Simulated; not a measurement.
# How long does HSE06 take for InGe62?

The system is a supercell of composition InGe62. A run at the HSE06 level (63 atoms, 1×1×1 shifted k mesh) took 6.3 min, on one NVIDIA H100 GPU and 4 threads of an AMD EPYC 7R13 (Zen 3). Every run below took under ten minutes.

Cell: 63 atoms, edges of 11.351 Å, angles of 90°, 23.22 Å³ per atom. Single point with forces, populations and analysis of states, run with an electronic-structure code. Settings: plane waves to 420 eV with PAW; a 1×1×1 shifted k mesh; spin-polarised; symmetry off. HSE06 took 6.3 min on one NVIDIA H100 GPU and 4 threads of an AMD EPYC 7R13 (Zen 3). Result: largest force 0.441 eV/Å.

At one k point in this cell, the results of HSE06 may be off.

Starting cell: 63 atoms, edges of 11.351 Å, angles of 90°, 23.22 Å³ per atom. Its atoms' positions may differ from those above. Relaxation of the atoms, run with an electronic-structure code. Further output: populations and fields on a grid. Settings: plane waves to 420 eV with PAW; a 1×1×1 shifted k mesh; spin-polarised; symmetry off. PBEsol took 54 s on one NVIDIA H100 GPU and 4 threads of an AMD EPYC 7R13 (Zen 3). Result: gap 0.10 eV, net moment 0.99 μB.

The HSE06 run was launched with `dft run in.yaml --threads 4 --pin off --max-ram 42750MiB --runs-dir r --events-out ev --progress --plain --backend cuda --devices 0, --max-vram 37GiB`.

Times are wall-clock times, each measured once on a host shared with other jobs, which makes it rough. Other jobs may have used the GPU too. The program was a development build of December 2026, and later builds may differ in speed. With spin, its times can include a search for a lower state. Gaps lie between the cell's highest filled and lowest empty level on the k mesh. The results hold for the settings shown, and need not be converged.
